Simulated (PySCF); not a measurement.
# C5H9FNO at 2 levels of theory: results, times and hardware

C5H9FNO (SMILES CN=CCC=C[O-].F) has 17 atoms, and is taken here with a charge of −1 and with spin multiplicity 1. A run at the M06-2X/ma-def2-SVP level (189 basis functions) needed 40 s in PySCF, on 1 thread of an Intel Xeon at 2.7 GHz. Every run below took under a minute.

Neighbour distances include: C–O 1.23 Å, C–N 1.28 to 1.44 Å, C–C 1.41 to 1.51 Å, F–H 1.00 Å. No bond of normal length joins C5H8NO and HF, which come within 1.69 Å. Single points, computed with PySCF 2.14.0 (with in-house routines). Settings: density fitting. Each run used 1 thread of an Intel Xeon at 2.7 GHz.
- r²SCAN-D3(BJ) (pcseg-1, 157 functions): 41 s; energy −425.45713 hartree, HOMO–LUMO gap 3.16 eV
- M06-2X (ma-def2-SVP, 189 functions): 40 s; energy −425.28592 hartree, HOMO–LUMO gap 5.64 eV

No cost ratio is given, since the runs differ in settings.

Each time is the wall time of a single run on a host shared with other jobs, which makes it rough. Results belong to these settings; their convergence is not shown here.
